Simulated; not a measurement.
# The cost of calculations on Si2O

Si2O has 3 atoms, and is taken here with a charge of +1 and with spin multiplicity 2. A run at the RPA@PBE/cc-pVTZ level (98 basis functions) took 4.1 s, on one NVIDIA H100 GPU and 2 threads of an AMD EPYC 7R13 (Zen 3). Every run below took under ten seconds.

Neighbour distances: Si–O 1.64 Å. Single points, computed with an electronic-structure code. Settings: cc-pVTZ (98 functions); unrestricted.

| Method | Energy (hartree) | Correlation energy (hartree) | Wall time | Hardware | Notes |
| --- | --- | --- | --- | --- | --- |
| PBE | −653.59690 | – | 5.5 s | 1 × NVIDIA H100 + 2 threads, AMD EPYC 7R13 (Zen 3) |  |
| r²SCAN | −653.86961 | – | 6.0 s | 1 × NVIDIA H100 + 2 threads, AMD EPYC 7R13 (Zen 3) |  |
| HF | −652.51882 | – | 9.5 s | 1 thread, AMD EPYC 7R13 (Zen 3) |  |
| B3LYP | −654.00671 | – | 3.0 s | 1 × NVIDIA H100 + 2 threads, AMD EPYC 7R13 (Zen 3) |  |
| HSE06 | −653.62119 | – | 2.3 s | 1 × NVIDIA H100 + 2 threads, AMD EPYC 7R13 (Zen 3) |  |
| ωB97M-V | −653.92051 | – | 3.3 s | 1 × NVIDIA H100 + 2 threads, AMD EPYC 7R13 (Zen 3) |  |
| B2PLYP | −653.68651 | – | 2.6 s | 1 × NVIDIA H100 + 2 threads, AMD EPYC 7R13 (Zen 3) | 11 frozen orbitals |
| RPA@PBE | −653.13581 | −0.64950 | 4.1 s | 1 × NVIDIA H100 + 2 threads, AMD EPYC 7R13 (Zen 3) | 11 frozen orbitals |

No ratio to PBE is drawn for the higher levels, because of searches for a lower state.

The RPA@PBE run was launched with `dft run in.yaml --threads 2 --pin off --events-out ev --progress --plain --max-ram 15360MiB --backend cuda --devices 0, --max-vram 18GiB`.

Times are wall-clock times, each measured once on a shared host, where other jobs can slow it. Other jobs may have used the GPU too. The program was a development build of December 2026, and later builds may differ in speed. Unless noted, its times include a search for a lower state from other starts. Results belong to these settings; their convergence is not shown here.
